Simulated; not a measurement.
# Timings for Si2H5OF3: PBE and B3LYP

Si2H5OF3 has 11 atoms, and is taken here as neutral and with spin multiplicity 1. A geometry optimisation at the B3LYP-D4/6-31G* level (108 basis functions) needed 84 s, on 2 threads of an Arm Neoverse V1.

Neighbour distances at the start: Si–Si 2.25 Å, Si–F 1.59 to 1.61 Å, Si–H 1.49 Å, O–H 0.97 to 0.99 Å. No bond of normal length joins Si2H3F3 and H2O, which come within 1.88 Å. Geometry optimisation, run with an electronic-structure code. Settings: 6-31G* (108 functions). B3LYP-D4 took 84 s on 2 threads of an Arm Neoverse V1. Result: energy −956.93943 hartree, dipole 1.95 D.

Neighbour distances at the start: Si–Si 2.25 Å, Si–F 1.62 to 1.64 Å, Si–H 1.50 to 1.51 Å, O–H 0.97 to 0.98 Å. No bond of normal length joins Si2H3F3 and H2O, which come within 2.15 Å. Geometry optimisation, computed with an electronic-structure code. Settings: def2-SVP (117 functions). PBE-D4 took 34 s on 2 threads of an Intel Xeon Platinum 8488C (Sapphire Rapids). Result: energy −955.78242 hartree, dipole 3.71 D.

The B3LYP-D4/6-31G* run was launched with `dft run input.yaml --threads 2 --pin off --max-ram 3072MiB --backend cpu --events-out ev --progress --plain --runs-dir out`.

Each time is the wall time of a single run on a host shared with other jobs, which makes it rough. The times of the program are those of a development build of December 2026. Unless noted, its times include a search for a lower state from other starts. The results hold for the settings shown, and need not be converged.
